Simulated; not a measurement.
# What PBE and r²SCAN cost for WMo2

The system is a crystal of composition WMo2. A run at the r²SCAN level (3 atoms, 16×16×16 k mesh) finished in 80 s, on 1 thread of an Intel Xeon at 2.5 GHz (Skylake/Cascade Lake). Every run below took under five minutes.

Cell: 3 atoms, space group I4/mmm, edges of 5.255 Å, angles of 144.9°, 144.9° and 50.5°, 15.90 Å³ per atom. Single points with forces and stress, computed with an electronic-structure code. Settings: a 16×16×16 k mesh; no spin polarisation. Each one ran with 1 thread of an Intel Xeon at 2.5 GHz (Skylake/Cascade Lake).

| Method | Basis | Gap (eV) | Pressure (GPa) | Wall time | Notes |
| --- | --- | --- | --- | --- | --- |
| PBE | PAW, 420 eV | none | 0.0 | 2.3 min | also bands on a path, DOS, Bader charges, populations and fields on a grid |
| r²SCAN | PAW, 500 eV | none | −3.1 | 80 s |  |

No ratio is drawn from the two times, since the runs differ in settings.

Starting cell: 3 atoms, space group I4/mmm, edges of 3.156, 3.156 and 5.234 Å, angles of 107.5°, 107.5° and 90°, 15.72 Å³ per atom. Relaxation of cell and atoms, computed with an electronic-structure code. Settings: plane waves to 500 eV with PAW; a 14×14×14 k mesh; no spin polarisation. r²SCAN took 4.4 min on 1 thread of an Intel Xeon at 2.5 GHz (Skylake/Cascade Lake). Result: relaxed volume 15.73 Å³/atom, no gap.

The r²SCAN (single point) run was launched with `dft run input.yaml --threads 1 --pin off --max-ram 2560MiB --backend cpu --events-out ev --progress --plain --runs-dir out`.

Times are wall-clock times, each measured once on a shared host, where other jobs can slow it. The times of the program are those of a development build of December 2026. The results hold for the settings shown, and need not be converged.
